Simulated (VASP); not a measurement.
# Mg2Ti3O3 at 2 levels of theory: results, times and hardware

The system is a crystal of composition Mg2Ti3O3. A run at the r²SCAN level (8 atoms, 8×8×4 k mesh) took 23 min in VASP, with 1 MPI rank on an Intel Xeon.

Cell: 8 atoms, space group Cmmm, edges of 4.214, 4.214 and 7.762 Å, angles of 90°, 90° and 95.3°, 17.15 Å³ per atom. Single points with forces and stress, computed with VASP 6.6.1. Settings: an 8×8×4 k mesh; no spin polarisation.

| Method | Basis | Gap (eV) | Pressure (GPa) | Largest force (eV/Å) | Wall time | Hardware |
| --- | --- | --- | --- | --- | --- | --- |
| PBE | PAW (Mg, O, Ti_sv), 520 eV | none | 0.2 | 0.131 | 3.6 min | 1 MPI rank, Intel Xeon 6975P-C (Granite Rapids) |
| r²SCAN | PAW (Mg, O, Ti_sv), 660 eV | none | −1.5 | 0.158 | 23 min | 1 MPI rank, Intel Xeon |

No cost ratio is given, since the runs differ in hardware and settings. The time of r²SCAN includes a first step with PBE, which took 8.0 min. A busy host probably lengthened the run of PBE.

Each step of the r²SCAN run was launched with `mpirun -np 1 vasp_std > vasp.out`.

Times are wall-clock times, each measured once on a shared host, where other jobs can slow it. The results hold for the settings shown, and need not be converged.
